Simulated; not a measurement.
# CaNb2Te4OCl10 at 2 levels of theory: results, times and hardware

The system is a periodic cell of composition CaNb2Te4OCl10. A run at the r²SCAN level (18 atoms, 5×4×4 k mesh) finished in 16 min, on 2 threads of an Intel Xeon at 2.5 GHz (Skylake/Cascade Lake).

Cell: 18 atoms, space group P1, edges of 7.142, 9.103 and 9.512 Å, angles of 81.3°, 89.4° and 77°, 33.08 Å³ per atom. Single points with forces, stress, populations and field gradients, run with an electronic-structure code. Settings: a 5×4×4 k mesh; no spin polarisation. Hardware for each run: 2 threads of an Intel Xeon at 2.5 GHz (Skylake/Cascade Lake).
- PBE (plane waves to 420 eV with PAW): 8.1 min; gap 0.05 eV, pressure −0.5 GPa, largest force 0.419 eV/Å
- r²SCAN (plane waves to 500 eV with PAW; also fields on a grid): 16 min; gap 0.07 eV, pressure −1.4 GPa, largest force 0.634 eV/Å

No ratio is drawn from the two times, since the runs differ in settings.

The r²SCAN run was launched with `dft run input.yaml --threads 2 --pin off --max-ram 5120MiB --backend cpu --events-out ev --progress --plain --runs-dir out`.

Each time is the wall time of a single run on a shared host, where other jobs can slow it. The times of the program are those of a development build of December 2026. Gaps are read on the k mesh, which can miss the band edges. The results hold for the settings shown, and need not be converged.
